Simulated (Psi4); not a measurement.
# Timings for CH3BFN: B3LYP, B2PLYP and more

CH3BFN (SMILES C#[N+][BH2-]F) has 7 atoms, and is taken here as neutral and with spin multiplicity 3, which need not be its ground state. A run at the B2PLYP/def2-SVPD level (107 basis functions) finished in 38 s in Psi4, on 1 thread of an Intel Xeon 6975P-C (Granite Rapids). Every run below took under five minutes.

Neighbour distances include: B–F 1.39 Å, C–N 1.14 Å, B–N 1.50 Å, C–H 1.06 Å. Single points, run with Psi4 1.11. Settings: def2-SVPD (107 functions); unrestricted.
- B3LYP: 62 s on 1 thread of an Intel Xeon Platinum 8275CL (Skylake/Cascade Lake); energy −219.02314 hartree, dipole 1.57 D
- BHLYP: 61 s on 1 thread of an Intel Xeon Platinum 8275CL (Skylake/Cascade Lake); energy −218.89515 hartree, dipole 1.79 D
- M06-2X: 2.2 min on 1 thread of an Intel Xeon Platinum 8275CL (Skylake/Cascade Lake); energy −218.91358 hartree, dipole 1.62 D
- B2PLYP (4 frozen orbitals; density fitting for correlation): 38 s on 1 thread of an Intel Xeon 6975P-C (Granite Rapids); energy −218.81009 hartree

No ratio to B3LYP is drawn for B2PLYP, since the runs differ in hardware and settings.

The B2PLYP run was launched with `psi4 --qcschema job.json -n 1 --memory 1600MB`.

Each time is the wall time of a single run on a host shared with other jobs, which makes it rough. Results belong to these settings; their convergence is not shown here.
